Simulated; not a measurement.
# How long does CCSD(T) take for C2H5S?

C2H5S (SMILES C[CH+]S) has 8 atoms, and is taken here with a charge of +1 and with spin multiplicity 1. A run at the CCSD(T)/def2-TZVPP level (174 basis functions) needed 22 s, on 2 threads of an Arm Neoverse V2. Every run below took under a minute.

Neighbour distances: C–S 1.63 Å, C–C 1.45 Å, S–H 1.35 Å, C–H 1.09 to 1.10 Å. Single points, computed with an electronic-structure code. Settings: def2-TZVPP (174 functions). Each one ran with 2 threads of an Arm Neoverse V2.

| Method | Energy (hartree) | Correlation energy (hartree) | HOMO–LUMO gap (eV) | Wall time | Notes |
| --- | --- | --- | --- | --- | --- |
| PBE-D4 | −476.87214 | – | – | 1.6 s |  |
| r²SCAN-D4 | −477.07240 | – | – | 3.2 s |  |
| B3LYP-D4 | −477.17857 | – | – | 2.2 s |  |
| PBE0-D4 | −476.91334 | – | 6.52 | 2.2 s |  |
| ωB97M-V | −477.07706 | – | – | 6.5 s |  |
| CCSD(T) | −476.49780 | −0.56029 | – | 22 s | 7 frozen orbitals |

At the same numerical settings on the same kind of machine, r²SCAN-D4 took about 2.1 times as long as PBE-D4, ωB97M-V about 4.2 times and CCSD(T) about 14 times.

The CCSD(T) run was launched with `dft run in.yaml --threads 2 --pin off --events-out ev --progress --plain --max-ram 4352MiB`.

Each time is the wall time of a single run on a shared host, where other jobs can slow it. The program was a development build of December 2026, and later builds may differ in speed. Unless noted, its times include a search for a lower state from other starts. Results belong to these settings; their convergence is not shown here.
